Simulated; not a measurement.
# Timings for C3H7LiZn: HF and r²SCAN

C3H7LiZn has 12 atoms, and is taken here as neutral and with spin multiplicity 1. A run at the r²SCAN-D4/def2-SVP level (117 basis functions) finished in 2.4 s, on 2 threads of an Intel Xeon at 2.7 GHz.

Neighbour distances include: Zn–C 1.94 Å, Li–Zn 2.72 Å, C–C 1.33 to 1.50 Å, Li–C 2.07 to 2.28 Å. Single points, run with an electronic-structure code. Each run used 2 threads of an Intel Xeon at 2.7 GHz.
- r²SCAN-D4 (def2-SVP, 117 functions; no search from other starts): 2.4 s; energy −1904.90026 hartree
- HF (STO-3G, 45 functions): 1.4 s; energy −1880.77014 hartree

No cost ratio is given, since the runs differ in settings.

The r²SCAN-D4/def2-SVP run was launched with `dft run input.yaml --threads 2 --pin off --max-ram 4350MiB --events-out events.jsonl --progress --plain --runs-dir runs`.

Each time is the wall time of a single run on a shared host, where other jobs can slow it. The program was a development build of December 2026, and later builds may differ in speed. Unless noted, its times include a search for a lower state from other starts. The results hold for the settings shown, and need not be converged.
